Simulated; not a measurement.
Si2Cl at 4 levels of theory: results, times and hardware

Si2Cl has 3 atoms, and is taken here with a charge of −1 and with spin multiplicity 1. A run at the CCSD(T)/def2-TZVPD level (132 basis functions) finished in 2.8 s, on 4 threads of an Arm Neoverse V1, building on an earlier run. Every run below took under ten seconds.

Neighbour distances: Si–Cl 2.04 Å, Si–Si 2.14 Å. Single points, computed with an electronic-structure code. Settings: def2-TZVPD (132 functions). Hardware for each run: 4 threads of an Arm Neoverse V1.

Method     Energy (hartree)  Correlation energy (hartree)  HOMO–LUMO gap (eV)  Wall time  Notes
PBE-D4     −1038.75459       –                             1.69                0.90 s     no search from other starts; started from an earlier run
r²SCAN-D4  −1039.14029       –                             2.08                2.0 s      no search from other starts; started from an earlier run
PBE0-D4    −1038.83030       –                             3.11                1.1 s
CCSD(T)    −1037.83707       −0.48352                      –                   2.8 s      15 frozen orbitals; no search from other starts; started from an earlier run

No ratio to PBE-D4 is drawn for r²SCAN-D4, PBE0-D4 or CCSD(T), because of different settings or a start from an earlier run. The highest filled level lies above zero in at least one run, where the extra charge is then held only by the finite basis.

The CCSD(T) run was launched with:
    dft run in.yaml --threads 4 --pin off --events-out ev --progress --plain --max-ram 3916MiB

Each time is the wall time of a single run on a host shared with other jobs, which makes it rough. The program was a development build of December 2026, and later builds may differ in speed. Unless noted, its times include a search for a lower state from other starts. The results hold for the settings shown, and need not be converged.
